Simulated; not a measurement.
The cost of calculations on SiH3ClF2

SiH3ClF2 has 7 atoms, and is taken here as neutral and with spin multiplicity 1. A geometry optimisation at the PBE0/def2-SVP level (79 basis functions) took 44 s, on 1 thread of an Arm Neoverse V1. Every run below took under a minute.

Neighbour distances at the start: Si–Cl 2.09 Å, Si–F 1.60 Å, Si–H 1.46 Å, H–H 0.72 Å. No bond of normal length joins SiHClF2 and H2, which come within 1.93 Å. Geometry optimisation, computed with an electronic-structure code. Settings: def2-SVP (79 functions). PBE0 took 44 s on 1 thread of an Arm Neoverse V1. Result: energy −950.45586 hartree, dipole 1.27 D.

Neighbour distances at the start: Si–Cl 2.11 Å, Si–F 1.63 Å, Si–H 1.48 Å, H–H 0.70 Å. No bond of normal length joins SiHClF2 and H2, which come within 2.54 Å. Geometry optimisation, run with an electronic-structure code. Settings: def2-SVPD (121 functions). PBE took 10 s on 2 threads of an Intel Xeon Platinum 8488C (Sapphire Rapids). Result: energy −950.41636 hartree, dipole 1.39 D.

The PBE0/def2-SVP run was launched with:
    dft run input.yaml --threads 1 --pin off --max-ram 2048MiB --backend cpu --events-out ev --progress --plain --runs-dir out

Times are wall-clock times, each measured once on a host shared with other jobs, which makes it rough. The times of the program are those of a development build of December 2026. Unless noted, its times include a search for a lower state from other starts. Results belong to these settings; their convergence is not shown here.
